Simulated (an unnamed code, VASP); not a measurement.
# BiOCl: results and run times by method

The system is a crystal of composition BiOCl. A relaxation of cell and atoms at the r²SCAN+rVV10 level (6 atoms, 6×6×6 k mesh) took 96 s in the unnamed code, on 2 threads of an Arm Neoverse V2.

Starting cell: 6 atoms, space group R-3m, edges of 9.982 Å, angles of 22.9°, 22.02 Å³ per atom. Relaxation of cell and atoms, run with the unnamed code. Settings: plane waves to 500 eV with PAW; a 6×6×6 k mesh; no spin polarisation. r²SCAN+rVV10 took 96 s on 2 threads of an Arm Neoverse V2. Result: relaxed volume 21.21 Å³/atom, gap 2.98 eV.

Another cell: 6 atoms, edges of 9.995, 10.008 and 10.005 Å, angles of 22.8°, 22.9° and 22.8°, 22.06 Å³ per atom. Single point with forces, stress and fields on a grid, computed with VASP 6.6.1. Settings: plane waves to 600 eV with PAW (Bi_d, Cl, O); a 6×6×6 k mesh; no spin polarisation; PBEsol. Result: gap 2.73 eV, pressure 0.0 GPa, largest force 0.035 eV/Å.

The r²SCAN+rVV10 run was launched with `dft run input.yaml --threads 2 --pin off --max-ram 2211MiB --backend cpu --events-out ev --progress --plain --runs-dir out`.

Each time is the wall time of a single run on a host shared with other jobs, which makes it rough. The times of the unnamed code are those of a development build of December 2026. Gaps are read on the k mesh, which can miss the band edges. The results hold for the settings shown, and need not be converged.
